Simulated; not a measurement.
# Timings for Ca3Se3: PBE, PBE0 and more

Ca3Se3 has 6 atoms, and is taken here with a charge of +1 and with spin multiplicity 2. A run at the PBE0-D4/def2-TZVP level (252 basis functions) needed 40 s, on 4 threads of an Arm Neoverse V1. Every run below took under a minute.

Neighbour distances: Ca–Se 2.59 to 3.00 Å, Ca–Ca 3.56 Å. Single points, run with an electronic-structure code. Settings: def2-TZVP (252 functions); unrestricted; no search from other starts. Hardware for each run: 4 threads of an Arm Neoverse V1.

| Method | Energy (hartree) | Wall time | Notes |
| --- | --- | --- | --- |
| LDA | −9221.78048 | 7.5 s | started from an earlier run |
| PBE-D4 | −9235.80594 | 16 s | started from an earlier run |
| PBE0-D4 | −9236.16414 | 40 s |  |

No ratio to PBE-D4 is drawn for PBE0-D4, since the runs differ in settings.

The PBE0-D4 run was launched with `dft run in.yaml --threads 4 --pin off --events-out ev --progress --plain --max-ram 4787MiB`.

Times are wall-clock times, each measured once on a shared host, where other jobs can slow it. The program was a development build of December 2026, and later builds may differ in speed. The results hold for the settings shown, and need not be converged.
